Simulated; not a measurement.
# The cost of calculations on AlBGeH4

AlBGeH4 (SMILES [BH2-]1[AlH][GeH+]1) has 7 atoms, and is taken here as neutral and with spin multiplicity 1. A run at the r²SCAN-D4/def2-SVP level (84 basis functions) finished in 2.8 s, on 1 thread of an Arm Neoverse V1. Every run below took under ten seconds.

Neighbour distances include: Al–Ge 2.38 Å, B–Ge 2.12 Å, Al–B 2.15 Å, Ge–H 1.72 Å. Single points, computed with an electronic-structure code. Hardware for each run: 1 thread of an Arm Neoverse V1.

| Method | Basis | Energy (hartree) | Wall time | Notes |
| --- | --- | --- | --- | --- |
| r²SCAN-D4 | def2-SVP (84 functions) | −2346.19115 | 2.8 s | no search from other starts |
| HF | STO-3G (36 functions) | −2317.31730 | 0.24 s |  |

No cost ratio is given, since the runs differ in settings.

The r²SCAN-D4/def2-SVP run was launched with `dft run input.yaml --threads 1 --pin off --max-ram 2610MiB --events-out events.jsonl --progress --plain --runs-dir runs`.

Each time is the wall time of a single run on a host shared with other jobs, which makes it rough. The program was a development build of December 2026, and later builds may differ in speed. Unless noted, its times include a search for a lower state from other starts. Results belong to these settings; their convergence is not shown here.
